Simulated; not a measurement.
# Timings for CH5IO2Si: BLYP, CCSD(T) and more

CH5IO2Si (SMILES O[SiH2]OCI) has 10 atoms, and is taken here as neutral and with spin multiplicity 1. A run at the CCSD(T)/def2-TZVPP level (255 basis functions) took 5.4 min, on 4 threads of an Arm Neoverse V2. Every run below took under ten minutes.

Neighbour distances include: C–I 2.21 Å, Si–O 1.63 to 1.67 Å, C–O 1.36 Å, Si–H 1.47 to 1.49 Å. Single points, run with an electronic-structure code. Settings: core potential. Each one ran with 4 threads of an Arm Neoverse V2.

| Method | Basis | Energy (hartree) | Correlation energy (hartree) | HOMO–LUMO gap (eV) | Dipole (D) | Wall time | Notes |
| --- | --- | --- | --- | --- | --- | --- | --- |
| BLYP-D4 | def2-TZVPP (255 functions) | −778.85586 | – | 4.17 | – | 2.2 s |  |
| revPBE-D4 | def2-TZVPP (255 functions) | −778.87818 | – | 4.28 | – | 2.3 s |  |
| B97M-V | def2-TZVPP (255 functions) | −778.80410 | – | 4.79 | – | 12 s |  |
| r²SCAN-D4 | def2-TZVPP (255 functions) | −778.93634 | – | 4.72 | 1.58 | 6.0 s | also forces |
| BHLYP-D4 | def2-TZVPP (255 functions) | −778.80681 | – | 8.27 | – | 3.8 s |  |
| HSE06-D4 | def2-TZVPP (255 functions) | −778.61046 | – | 5.53 | – | 4.0 s |  |
| PBE0-D4 | def2-TZVPP (255 functions) | −778.62804 | – | 6.31 | – | 3.7 s |  |
| B2PLYP | def2-TZVPP (255 functions) | −778.52196 | – | – | – | 7.5 s | 12 frozen orbitals |
| MP2 | def2-QZVPP (473 functions) | −777.80064 | −1.50020 | – | – | 24 s | 12 frozen orbitals |
| RPA@PBE | def2-TZVPP (255 functions) | −778.06781 | −1.85315 | – | – | 7.0 s | 12 frozen orbitals |
| CCSD(T) | def2-TZVPP (255 functions) | −777.58570 | −1.30529 | – | – | 5.4 min | 12 frozen orbitals |

With matching settings and hardware, B2PLYP/def2-TZVPP took about 3.4 times as long as BLYP-D4/def2-TZVPP, RPA@PBE/def2-TZVPP about 3.2 times and CCSD(T)/def2-TZVPP about 150 times. No ratio to BLYP-D4/def2-TZVPP is drawn for r²SCAN-D4/def2-TZVPP or MP2/def2-QZVPP, since the runs differ in settings.

The CCSD(T)/def2-TZVPP run was launched with `dft run in.yaml --threads 4 --pin off --events-out ev --progress --plain --max-ram 10444MiB`.

Each time is the wall time of a single run on a shared host, where other jobs can slow it. The times of the program are those of a development build of December 2026. Unless noted, its times include a search for a lower state from other starts. The results hold for the settings shown, and need not be converged.
